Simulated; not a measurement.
# CH5AlBCl: results and run times by method

CH5AlBCl (SMILES [BH2][Al]([CH3])[Cl]) has 9 atoms, and is taken here as neutral and with spin multiplicity 1. A geometry optimisation at the B3LYP-D4/def2-TZVP level (166 basis functions) needed 2.4 min, on 1 thread of an Intel Xeon at 2.5 GHz (Skylake/Cascade Lake).

Neighbour distances at the start include: Al–Cl 2.14 Å, Al–C 1.96 Å, Al–B 2.15 Å, C–H 1.11 Å. Geometry optimisation, computed with an electronic-structure code. Settings: def2-TZVP (166 functions). B3LYP-D4 took 2.4 min on 1 thread of an Intel Xeon at 2.5 GHz (Skylake/Cascade Lake). Result: energy −768.72357 hartree, dipole 1.95 D.

A busy host probably lengthened the run of B3LYP-D4.

Neighbour distances at the start include: Al–Cl 2.05 Å, Al–C 2.00 Å, Al–B 2.09 Å, C–H 1.10 Å. Geometry optimisation, computed with an electronic-structure code. Settings: cc-pVDZ (89 functions). LDA took 11 s on 1 thread of an Intel Xeon 6975P-C (Granite Rapids). Result: energy −765.36329 hartree, dipole 2.13 D.

The B3LYP-D4/def2-TZVP run was launched with `dft run input.yaml --threads 1 --pin off --max-ram 2560MiB --backend cpu --events-out ev --progress --plain --runs-dir out`.

Each time is the wall time of a single run on a shared host, where other jobs can slow it. The program was a development build of December 2026, and later builds may differ in speed. Unless noted, its times include a search for a lower state from other starts. Results belong to these settings; their convergence is not shown here.
